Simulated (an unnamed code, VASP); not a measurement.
# The cost of calculations on Li3OBr

The system is a crystal of composition Li3OBr. A run at the HSE06 level (5 atoms, 4×4×4 k mesh) finished in 2.9 min in the unnamed code, on 1 thread of an Intel Xeon Platinum 8375C (Ice Lake).

Cell: 5 atoms, space group Pm-3m, edges of 3.987 Å, angles of 90°, 12.68 Å³ per atom. Single points, computed with the unnamed code. Settings: no spin polarisation. Each one ran with 1 thread of an Intel Xeon Platinum 8375C (Ice Lake).
- PBE (plane waves to 420 eV with PAW; 6×6×6 mesh; started from an earlier run; also analysis of states): 2.3 s; gap 4.40 eV
- r²SCAN (plane waves to 500 eV with PAW; 6×6×6 mesh; started from an earlier run; also analysis of states): 5.6 s; gap 5.14 eV
- HSE06 (plane waves to 420 eV with PAW; 4×4×4 mesh; also forces, stress, bands on a path, DOS and populations): 2.9 min; gap 5.85 eV, pressure −1.6 GPa

No ratio to PBE is drawn for r²SCAN or HSE06, since the runs differ in settings.

Starting cell: 5 atoms, space group Pm-3m, edges of 4.056 Å, angles of 90°, 13.35 Å³ per atom. Relaxations of cell and atoms, run with VASP 6.6.1. Settings: a 6×6×6 k mesh; no spin polarisation.
- PBE (plane waves to 750 eV with PAW (Br, Li_sv, O)): relaxed volume 12.65 Å³/atom, gap 4.40 eV
- r²SCAN (plane waves to 600 eV with PAW (Br, Li_sv, O)): relaxed volume 12.31 Å³/atom, gap 5.10 eV

The HSE06 run was launched with `dft run input.yaml --threads 1 --pin off --max-ram 2560MiB --backend cpu --events-out ev --progress --plain --runs-dir out`.

Times are wall-clock times, each measured once on a host shared with other jobs, which makes it rough. The times of the unnamed code are those of a development build of December 2026. Gaps are read on the k mesh, which can miss the band edges. Results belong to these settings; their convergence is not shown here.
